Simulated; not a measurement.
How long does CCSD(T) take for CH2ClSiSn?

CH2ClSiSn has 6 atoms, and is taken here with a charge of −1 and with spin multiplicity 1. A run at the CCSD(T)/def2-SVPD level (119 basis functions) finished in 17 s, on 2 threads of an Arm Neoverse V2. Every run below took under a minute.

Neighbour distances include: Sn–Cl 2.91 Å, Sn–Si 2.72 Å, Sn–C 2.33 Å, Si–Cl 2.50 Å. Single points, run with an electronic-structure code. Settings: core potential. Hardware for each run: 2 threads of an Arm Neoverse V2.

Method   Basis                        Energy (hartree)  Correlation energy (hartree)  HOMO–LUMO gap (eV)  Wall time  Notes
PBE0     def2-TZVPD (200 functions)   −1003.08915       –                             2.51                6.6 s      also forces
MP2      def2-TZVPPD (226 functions)  −1001.68230       −0.80635                      –                   9.3 s      15 frozen orbitals
CCSD(T)  def2-SVPD (119 functions)    −1001.14860       −0.56765                      –                   17 s       15 frozen orbitals

No ratio to PBE0/def2-TZVPD is drawn for MP2/def2-TZVPPD or CCSD(T)/def2-SVPD, since the runs differ in settings.

The CCSD(T)/def2-SVPD run was launched with:
    dft run input.yaml --threads 2 --pin off --max-ram 4350MiB --events-out events.jsonl --progress --plain --runs-dir runs

Each time is the wall time of a single run on a shared host, where other jobs can slow it. The times of the program are those of a development build of December 2026. Unless noted, its times include a search for a lower state from other starts. Results belong to these settings; their convergence is not shown here.
